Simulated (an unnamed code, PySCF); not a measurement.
C2H5F2Si: PBE0 and r²SCAN

C2H5F2Si (SMILES FC(F)C[SiH2-]) has 10 atoms, and is taken here with a charge of −1 and with spin multiplicity 1. A run at the r²SCAN/aug-cc-pVTZ level (349 basis functions) finished in 37 s in the unnamed code, on 4 threads of an Arm Neoverse V2.

Neighbour distances include: Si–C 1.92 Å, C–F 1.36 to 1.41 Å, C–C 1.48 Å, Si–H 1.47 to 1.48 Å. NMR calculation with field gradients, computed with PySCF 2.14.0 (with in-house routines). Settings: pcSseg-1 (117 functions); density fitting; PBE0. Result: mean C shielding 105.8 ppm, mean H shielding 28.99 ppm, HOMO–LUMO gap 5.34 eV.

Another geometry was used too. Neighbour distances include: Si–C 1.92 Å, C–F 1.36 to 1.40 Å, C–C 1.48 Å, Si–H 1.48 to 1.49 Å. Single point with forces, computed with the unnamed code. Settings: aug-cc-pVTZ (349 functions). r²SCAN took 37 s on 4 threads of an Arm Neoverse V2. Result: energy −568.36522 hartree, HOMO–LUMO gap 2.19 eV.

The highest filled level lies above zero in at least one run, where the extra charge is then held only by the finite basis.

The r²SCAN/aug-cc-pVTZ run was launched with:
    dft run input.yaml --threads 4 --pin off --max-ram 10800MiB --backend cpu --events-out ev --progress --plain --runs-dir out

Times are wall-clock times, each measured once on a host shared with other jobs, which makes it rough. The times of the unnamed code are those of a development build of December 2026. Unless noted, its times include a search for a lower state from other starts. Results belong to these settings; their convergence is not shown here.
